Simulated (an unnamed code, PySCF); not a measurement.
# C2H11BN2 at 3 levels of theory: results, times and hardware

C2H11BN2 (SMILES CNC[BH2-][NH3+]) has 16 atoms, and is taken here as neutral and with spin multiplicity 1. An NMR calculation at the PBE0/pcSseg-1 level (140 basis functions) finished in PySCF, on 1 thread of an Arm Neoverse N1.

Neighbour distances include: C–N 1.45 to 1.47 Å, B–N 1.64 Å, B–C 1.64 Å, N–H 1.01 to 1.04 Å. Single points, run with the unnamed code. Each one ran with 2 threads of an Intel Xeon at 2.7 GHz.

| Method | Basis | Energy (hartree) | Wall time | Notes |
| --- | --- | --- | --- | --- |
| r²SCAN-D4 | def2-SVP (125 functions) | −216.89519 | 2.5 s | no search from other starts |
| HF | STO-3G (36 functions) | −213.08265 | 0.37 s |  |

No ratio is drawn from the two times, since the runs differ in settings.

Another geometry was used too. Neighbour distances include: C–N 1.45 to 1.48 Å, B–N 1.66 Å, B–C 1.63 Å, N–H 1.01 to 1.02 Å. NMR calculation with field gradients, run with PySCF 2.14.0 (with in-house routines). Settings: pcSseg-1 (140 functions); density fitting; PBE0. Result: mean C shielding 141.3 ppm, mean H shielding 29.62 ppm, HOMO–LUMO gap 5.44 eV.

The r²SCAN-D4/def2-SVP run was launched with `dft run input.yaml --threads 2 --pin off --max-ram 4350MiB --events-out events.jsonl --progress --plain --runs-dir runs`.

Times are wall-clock times, each measured once on a host shared with other jobs, which makes it rough. The unnamed code was a development build of December 2026, and later builds may differ in speed. Unless noted, its times include a search for a lower state from other starts. Results belong to these settings; their convergence is not shown here.
